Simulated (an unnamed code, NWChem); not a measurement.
C2H6ClGa at 6 levels of theory: results, times and hardware

C2H6ClGa (SMILES C[CH2][GaH][Cl]) has 10 atoms, and is taken here as neutral and with spin multiplicity 1. A run at the CCSD(T)/def2-SVP level (108 basis functions) finished in 10 s in the unnamed code, on 2 threads of an Arm Neoverse V1.

Neighbour distances include: Ga–Cl 2.18 Å, Ga–C 1.98 Å, C–C 1.53 Å, Ga–H 1.57 Å. Single points, computed with the unnamed code. Each run used 2 threads of an Arm Neoverse V1.

Method   Basis                       Energy (hartree)  Correlation energy (hartree)  HOMO–LUMO gap (eV)  Dipole (D)  Wall time  Notes
PBE0     def2-TZVPD (228 functions)  −2464.46761       –                             6.49                2.71        9.6 s      also forces
MP2      def2-TZVPP (236 functions)  −2462.84716       −0.77152                      –                   –           5.7 s      16 frozen orbitals
CCSD(T)  def2-SVP (108 functions)    −2462.27676       −0.69241                      –                   –           10 s       16 frozen orbitals

No ratio to PBE0/def2-TZVPD is drawn for MP2/def2-TZVPP or CCSD(T)/def2-SVP, since the runs differ in settings.

Another geometry was used too. Neighbour distances include: Ga–Cl 2.16 Å, Ga–C 1.96 Å, C–C 1.52 Å, Ga–H 1.56 Å. Single points with forces, computed with NWChem 7.3.0.

Method  Basis                      Energy (hartree)  HOMO–LUMO gap (eV)  Dipole (D)  Notes
BP86    def2-SVPD (153 functions)  −2464.79334       4.46                2.73
B3LYP   6-31G* (96 functions)      −2464.70242       5.94                2.84        Cartesian functions

Another geometry was used too. Neighbour distances include: Ga–Cl 2.09 Å, Ga–C 2.06 Å, C–C 1.53 Å, Ga–H 1.59 Å. Single point, computed with the unnamed code. Settings: def2-SVP (108 functions); no search from other starts. r²SCAN-D4 took 2.1 s on 2 threads of an Arm Neoverse V1. Result: energy −2464.38685 hartree.

The CCSD(T)/def2-SVP run was launched with:
    dft run input.yaml --threads 2 --pin off --max-ram 4350MiB --events-out events.jsonl --progress --plain --runs-dir runs

Times are wall-clock times, each measured once on a host shared with other jobs, which makes it rough. The unnamed code was a development build of December 2026, and later builds may differ in speed. Unless noted, its times include a search for a lower state from other starts. Results belong to these settings; their convergence is not shown here.
